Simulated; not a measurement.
Timings for CH7B8N: LDA, RPA@PBE and more

CH7B8N has 17 atoms, and is taken here with a charge of −2 and with spin multiplicity 1. A run at the RPA@PBE/def2-SVPD level (256 basis functions) took 8.5 s, on 4 threads of an Intel Xeon Platinum 8581C (Emerald Rapids), building on an earlier run. Every run below took under a minute.

Neighbour distances: C–N 1.17 Å, B–C 1.54 Å, B–B 1.62 to 1.90 Å, B–H 1.21 to 1.22 Å. Single points, run with an electronic-structure code. Settings: no search from other starts. Hardware for each run: 4 threads of an Intel Xeon Platinum 8581C (Emerald Rapids).

Method     Basis                       Energy (hartree)  Correlation energy (hartree)  HOMO–LUMO gap (eV)  Wall time  Notes
LDA        def2-TZVPD (433 functions)  −293.01948        –                             2.38                4.2 s      started from an earlier run
BLYP-D4    def2-TZVPD (433 functions)  −295.92065        –                             2.04                7.5 s      started from an earlier run
r²SCAN-D4  def2-TZVPD (433 functions)  −295.87983        –                             2.81                9.5 s      started from an earlier run
HF         STO-3G (57 functions)       −289.98383        –                             12.92               0.30 s
B3LYP-D4   def2-TZVPD (433 functions)  −296.09854        –                             3.10                12 s       started from an earlier run
PBE0-D4    def2-TZVPD (433 functions)  −295.69026        –                             3.41                16 s       started from an earlier run
MP2        def2-SVPD (256 functions)   −294.73037        −1.11854                      –                   6.0 s      10 frozen orbitals; started from an earlier run
RPA@PBE    def2-SVPD (256 functions)   −295.32191        −1.77328                      –                   8.5 s      10 frozen orbitals; started from an earlier run

No ratio to LDA/def2-TZVPD is drawn for the higher levels, because of different settings or a start from an earlier run. The highest filled level lies above zero in at least one run, where the extra charge is then held only by the finite basis.

The RPA@PBE/def2-SVPD run was launched with:
    dft run in.yaml --threads 4 --pin off --events-out ev --progress --plain --max-ram 4787MiB

Times are wall-clock times, each measured once on a shared host, where other jobs can slow it. The times of the program are those of a development build of December 2026. The results hold for the settings shown, and need not be converged.
